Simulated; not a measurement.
# The cost of calculations on CHGeLiO

CHGeLiO has 5 atoms, and is taken here as neutral and with spin multiplicity 1. A run at the CCSD(T)/def2-TZVPP level (143 basis functions) needed 2.2 min, on 1 thread of an AMD EPYC (Zen 3). Every run below took under five minutes.

Neighbour distances include: Ge–C 1.82 Å, Li–Ge 2.60 Å, C–O 1.37 Å, Li–O 1.69 Å. Single points, run with an electronic-structure code. Hardware for each run: 1 thread of an AMD EPYC (Zen 3).
- r²SCAN-D4 (def2-SVP, 74 functions; no search from other starts): 5.8 s; energy −2197.99817 hartree
- HF (STO-3G, 34 functions): 1.3 s; energy −2170.86722 hartree

No ratio is drawn from the two times, since the runs differ in settings.

Another geometry was used too. Neighbour distances include: Ge–C 1.91 Å, Li–Ge 2.64 Å, C–O 1.30 Å, Li–O 1.74 Å. Single point, run with an electronic-structure code. Settings: def2-TZVPP (143 functions). CCSD(T) (11 frozen orbitals) took 2.2 min on 1 thread of an AMD EPYC (Zen 3). Result: energy −2196.83942 hartree, correlation energy −0.70832 hartree.

The CCSD(T)/def2-TZVPP run was launched with `dft run input.yaml --threads 1 --pin off --max-ram 2610MiB --events-out events.jsonl --progress --plain --runs-dir runs`.

Each time is the wall time of a single run on a host shared with other jobs, which makes it rough. The program was a development build of December 2026, and later builds may differ in speed. Unless noted, its times include a search for a lower state from other starts. The results hold for the settings shown, and need not be converged.
